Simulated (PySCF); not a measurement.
# What KT2 and PBE0 cost for C4H7F3O2P

C4H7F3O2P (SMILES CP(=O)([O-])CCC(F)(F)F) has 17 atoms, and is taken here with a charge of −1 and with spin multiplicity 1. An NMR calculation at the PBE0/pcSseg-1 level (212 basis functions) took 38 s in PySCF, on 1 thread of an Arm Neoverse V2. Every run below took under a minute.

Neighbour distances include: P–O 1.51 Å, C–P 1.85 to 1.87 Å, C–F 1.35 Å, C–C 1.49 to 1.52 Å. NMR calculations, computed with PySCF 2.14.0 (with in-house routines). Settings: pcSseg-1 (212 functions); density fitting. Hardware for each run: 1 thread of an Arm Neoverse V2.
- KT2: 47 s; mean C shielding 128.8 ppm, mean H shielding 29.91 ppm, HOMO–LUMO gap 5.15 eV
- PBE0 (continuum solvent, chloroform): 38 s; mean C shielding 130.6 ppm, mean H shielding 29.90 ppm, HOMO–LUMO gap 8.20 eV

No cost ratio is given, since the runs differ in settings.

Each time is the wall time of a single run on a shared host, where other jobs can slow it. The results hold for the settings shown, and need not be converged.
